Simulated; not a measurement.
# What PBE and CCSD(T) cost for GeH4O2

GeH4O2 has 7 atoms, and is taken here with a charge of +1 and with spin multiplicity 2. A run at the CCSD(T)/def2-TZVPP level (166 basis functions) finished in 3.3 min, on 4 threads of an Arm Neoverse V1, building on an earlier run.

Neighbour distances: Ge–O 1.77 to 1.78 Å, Ge–H 1.52 to 1.54 Å, O–H 0.96 Å. Single points, run with an electronic-structure code. Settings: unrestricted; no search from other starts; started from an earlier run. Each one ran with 4 threads of an Arm Neoverse V1.

| Method | Basis | Energy (hartree) | Correlation energy (hartree) | Wall time | Notes |
| --- | --- | --- | --- | --- | --- |
| PBE-D4 | def2-TZVP (134 functions) | −2229.10514 | – | 1.9 s |  |
| r²SCAN-D4 | def2-TZVP (134 functions) | −2229.49208 | – | 4.3 s |  |
| PBE0-D4 | def2-TZVP (134 functions) | −2229.14131 | – | 3.3 s |  |
| CCSD(T) | def2-TZVPP (166 functions) | −2227.90290 | −0.73678 | 3.3 min | 11 frozen orbitals |

No ratio to PBE-D4/def2-TZVP is drawn for r²SCAN-D4/def2-TZVP, PBE0-D4/def2-TZVP or CCSD(T)/def2-TZVPP, because of different settings or a start from an earlier run. The T1 diagnostic reaches 0.048, so coupled cluster is less dependable here than usual.

The CCSD(T)/def2-TZVPP run was launched with `dft run in.yaml --threads 4 --pin off --events-out ev --progress --plain --max-ram 3916MiB`.

Times are wall-clock times, each measured once on a shared host, where other jobs can slow it. The program was a development build of December 2026, and later builds may differ in speed. Results belong to these settings; their convergence is not shown here.
